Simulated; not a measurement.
# GaGeNH5Cl at 2 levels of theory: results, times and hardware

GaGeNH5Cl (SMILES [NH2][GeH2][GaH][Cl]) has 9 atoms, and is taken here as neutral and with spin multiplicity 3, which need not be its ground state. A run at the B2GP-PLYP/aug-pcseg-2 level (329 basis functions) took 1.9 min, on 4 threads of an Arm Neoverse V2.

Neighbour distances include: Ga–Ge 2.44 Å, Ga–Cl 2.16 Å, Ge–N 1.85 Å, Ge–H 1.54 to 1.55 Å. Single point, computed with an electronic-structure code. Settings: def2-TZVPD (236 functions); unrestricted. SVWN5 took 7.0 s on 4 threads of an Arm Neoverse V2. Result: energy −4511.67155 hartree.

Another geometry was used too. Neighbour distances include: Ga–Ge 2.73 Å, Ga–Cl 2.42 Å, Ge–N 2.07 Å, Ge–H 1.72 to 1.74 Å. The geometry need not be a minimum. Single point, computed with an electronic-structure code. Settings: aug-pcseg-2 (329 functions); unrestricted. B2GP-PLYP (24 frozen orbitals) took 1.9 min on 4 threads of an Arm Neoverse V2. Result: energy −4518.46802 hartree.

The B2GP-PLYP/aug-pcseg-2 run was launched with `dft run in.yaml --threads 4 --pin off --events-out ev --progress --plain --max-ram 10444MiB`.

Each time is the wall time of a single run on a host shared with other jobs, which makes it rough. The program was a development build of December 2026, and later builds may differ in speed. Unless noted, its times include a search for a lower state from other starts. The results hold for the settings shown, and need not be converged.
